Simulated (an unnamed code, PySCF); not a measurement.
# What PBE0 cost for C3H7NO

C3H7NO (SMILES CC#N.CO) has 12 atoms, and is taken here as neutral and with spin multiplicity 1. An NMR calculation at the PBE0/pcSseg-2 level (278 basis functions) needed 36 s in PySCF, on 1 thread of an Arm Neoverse V2.

Neighbour distances include: C–O 1.40 Å, C–N 1.15 Å, C–C 1.45 Å, O–H 0.97 Å. No bond of normal length joins CH4O and C2H3N, which come within 1.98 Å. NMR calculation with field gradients, run with PySCF 2.14.0 (with in-house routines). Settings: pcSseg-2 (278 functions); density fitting. PBE0 took 36 s on 1 thread of an Arm Neoverse V2. Result: mean C shielding 125.6 ppm, mean H shielding 28.75 ppm, HOMO–LUMO gap 6.97 eV.

Neighbour distances at the start include: C–O 1.40 Å, C–N 1.14 Å, C–C 1.43 Å, O–H 0.97 Å. No bond of normal length joins CH4O and C2H3N, which come within 1.95 Å. Geometry optimisation, run with the unnamed code. Settings: 6-31G* (89 functions), HF. Result: energy −246.97004 hartree, dipole 6.13 D.

Times are wall-clock times, each measured once on a host shared with other jobs, which makes it rough. Results belong to these settings; their convergence is not shown here.
